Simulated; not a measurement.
Timings for Cs2CaBr4: PBEsol and r²SCAN

The system is a crystal of composition Cs2CaBr4. A relaxation of cell and atoms at the r²SCAN+rVV10 level (7 atoms, 4×4×4 k mesh) needed 3.1 min, on 4 threads of an Arm Neoverse V1. Every run below took under five minutes.

Starting cell: 7 atoms, space group I-4, edges of 9.835 Å, angles of 135.7°, 135.7° and 64.4°, 65.27 Å³ per atom. Relaxation of cell and atoms, computed with an electronic-structure code. Settings: plane waves to 500 eV with PAW; a 4×4×4 k mesh; no spin polarisation. r²SCAN+rVV10 took 3.1 min on 4 threads of an Arm Neoverse V1. Result: relaxed volume 65.28 Å³/atom, gap 4.80 eV.

Starting cell: 7 atoms, space group P1, edges of 9.597, 9.817 and 9.726 Å, angles of 134.4°, 135.4° and 65.7°, 64.67 Å³ per atom. Relaxation of cell and atoms, computed with an electronic-structure code. Settings: plane waves to 420 eV with PAW; a 4×4×4 k mesh; no spin polarisation. PBEsol took 2.2 min on 4 threads of an Arm Neoverse V1. Result: relaxed volume 64.92 Å³/atom, gap 4.35 eV.

The r²SCAN+rVV10 run was launched with:
    dft run input.yaml --threads 4 --pin off --max-ram 4608MiB --backend cpu --events-out ev --progress --plain --runs-dir out

Each time is the wall time of a single run on a shared host, where other jobs can slow it. The program was a development build of December 2026, and later builds may differ in speed. Gaps are read on the k mesh, which can miss the band edges. The results hold for the settings shown, and need not be converged.
